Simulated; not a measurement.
How long does RPA@PBE take for C5H13InO?

C5H13InO has 20 atoms, and is taken here as neutral and with spin multiplicity 1. A run at the RPA@PBE/def2-TZVP level (314 basis functions) finished in 18 s, on 4 threads of an Arm Neoverse V1, building on an earlier run. Every run below took under a minute.

Neighbour distances include: In–O 2.03 Å, In–C 2.16 to 2.17 Å, C–O 1.38 Å, C–C 1.52 to 1.53 Å. Single points, run with an electronic-structure code. Settings: def2-TZVPP; core potential. Each one ran with one NVIDIA H100 GPU and 4 threads of an AMD EPYC 7R13 (Zen 3).

Method     Energy (hartree)  Dipole (D)  Wall time  Notes
PBE-D4     −463.46324        2.29        2.4 s      also forces
r²SCAN-D4  −463.72336        2.40        2.9 s      also forces
B3LYP-D4   −463.91845        2.47        2.7 s      also forces
PBE0-D4    −463.49444        2.50        2.7 s      also forces
ωB97M-V    −463.61205        2.52        4.5 s      also forces
PBE-QIDH   −463.24246        –           3.2 s
MP2        −462.48898        –           2.5 s
CCSD(T)    −462.59919        –           26 s

No ratio to PBE-D4 is drawn for the higher levels, because of different settings or a GPU on a shared host.

Another geometry was used too. Neighbour distances include: In–O 2.04 Å, In–C 2.18 to 2.19 Å, C–O 1.39 Å, C–C 1.53 Å. Single points, computed with an electronic-structure code. Settings: def2-TZVP (314 functions); no search from other starts; core potential; started from an earlier run. Hardware for each run: 4 threads of an Arm Neoverse V1.

Method   Energy (hartree)  Correlation energy (hartree)  HOMO–LUMO gap (eV)  Wall time  Notes
BLYP-D4  −463.66162        –                             3.70                5.5 s
RPA@PBE  −463.19568        −2.22258                      –                   18 s       10 frozen orbitals

No ratio is drawn from the two times, because of a start from an earlier run.

The RPA@PBE/def2-TZVP run was launched with:
    dft run in.yaml --threads 4 --pin off --events-out ev --progress --plain --max-ram 4787MiB

Times are wall-clock times, each measured once on a shared host, where other jobs can slow it. Other jobs may have used the GPU too. The times of the program are those of a development build of December 2026. Unless noted, its times include a search for a lower state from other starts. Results belong to these settings; their convergence is not shown here.
